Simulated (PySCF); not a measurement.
What HF and B3LYP cost for LaN3H6

LaN3H6 has 10 atoms, and is taken here with a charge of −1 and with spin multiplicity 1. A run at the B3LYP level (103 basis functions) needed 5.5 s in PySCF, on 2 threads of an Arm Neoverse V1, building on an earlier run. Every run below took under ten seconds.

Neighbour distances: La–N 2.52 to 2.53 Å, N–H 1.03 Å. Single points with forces, computed with PySCF 2.14.0. Settings: La lcecp-0-SVP with ECP47, N def2-SVP, H def2-SVP (103 functions); density fitting; one f electron in the core, outside the multiplicity; started from an earlier run. Hardware for each run: 2 threads of an Arm Neoverse V1.

Method  Energy (hartree)  HOMO–LUMO gap (eV)  Wall time
HF      −192.44373        7.95                2.8 s
B3LYP   −193.89053        3.07                5.5 s

No ratio is drawn from the two times, because of a start from an earlier run.

The B3LYP run was launched with:
    OMP_NUM_THREADS=2 python run.py

Each time is the wall time of a single run on a host shared with other jobs, which makes it rough. The results hold for the settings shown, and need not be converged.
